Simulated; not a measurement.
C2H3AlO: results and run times by method

C2H3AlO has 7 atoms, and is taken here with a charge of +1 and with spin multiplicity 2. A run at the CCSD(T)/def2-SVP level (75 basis functions) needed 9.9 s, on 1 thread of an Arm Neoverse V2. Every run below took under a minute.

Neighbour distances include: Al–O 2.04 Å, Al–C 1.96 to 2.41 Å, C–O 1.44 Å, C–C 1.33 Å. Single points, run with an electronic-structure code. Settings: unrestricted. Hardware for each run: 1 thread of an Arm Neoverse V2.

Method   Basis                       Energy (hartree)  Correlation energy (hartree)  Wall time  Notes
MP2      def2-TZVPP (177 functions)  −394.63084        −0.58160                      11 s       8 frozen orbitals
CCSD(T)  def2-SVP (75 functions)     −394.30178        −0.51693                      9.9 s      8 frozen orbitals

No ratio is drawn from the two times, since the runs differ in settings.

Another geometry was used too. Neighbour distances include: Al–O 1.86 Å, Al–C 2.02 to 2.34 Å, C–O 1.44 Å, C–C 1.32 Å. Single point, computed with an electronic-structure code. Settings: def2-SVP (75 functions); unrestricted; no search from other starts. r²SCAN-D4 took 4.5 s on 1 thread of an Arm Neoverse V2. Result: energy −395.04171 hartree.

The CCSD(T)/def2-SVP run was launched with:
    dft run input.yaml --threads 1 --pin off --max-ram 2610MiB --events-out events.jsonl --progress --plain --runs-dir runs

Each time is the wall time of a single run on a host shared with other jobs, which makes it rough. The program was a development build of December 2026, and later builds may differ in speed. Unless noted, its times include a search for a lower state from other starts. Results belong to these settings; their convergence is not shown here.
